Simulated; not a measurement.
# C2H2S2 at 6 levels of theory: results, times and hardware

C2H2S2 has 6 atoms, and is taken here as neutral and with spin multiplicity 1. A run at the CCSD(T)/def2-TZVPP level (174 basis functions) needed 45 s, on 2 threads of an Arm Neoverse V1. Every run below took under a minute.

Neighbour distances: S–S 1.94 Å, C–S 1.58 Å, C–C 1.30 Å, C–H 1.09 Å. Single points, run with an electronic-structure code. Settings: def2-TZVPP (174 functions). Each one ran with 2 threads of an Arm Neoverse V1.
- PBE-D4: 2.0 s; energy −873.34915 hartree
- r²SCAN-D4: 4.6 s; energy −873.67867 hartree
- B3LYP-D4: 3.1 s; energy −873.81930 hartree
- PBE0-D4: 3.0 s; energy −873.40431 hartree, HOMO–LUMO gap 4.20 eV
- ωB97M-V: 9.0 s; energy −873.69375 hartree
- CCSD(T) (12 frozen orbitals): 45 s; energy −872.64852 hartree, correlation energy −0.73287 hartree

At the same numerical settings on the same kind of machine, r²SCAN-D4 took about 2.3 times as long as PBE-D4, ωB97M-V about 4.5 times and CCSD(T) about 22 times.

The CCSD(T) run was launched with `dft run in.yaml --threads 2 --pin off --events-out ev --progress --plain --max-ram 4352MiB`.

Each time is the wall time of a single run on a shared host, where other jobs can slow it. The program was a development build of December 2026, and later builds may differ in speed. Unless noted, its times include a search for a lower state from other starts. The results hold for the settings shown, and need not be converged.
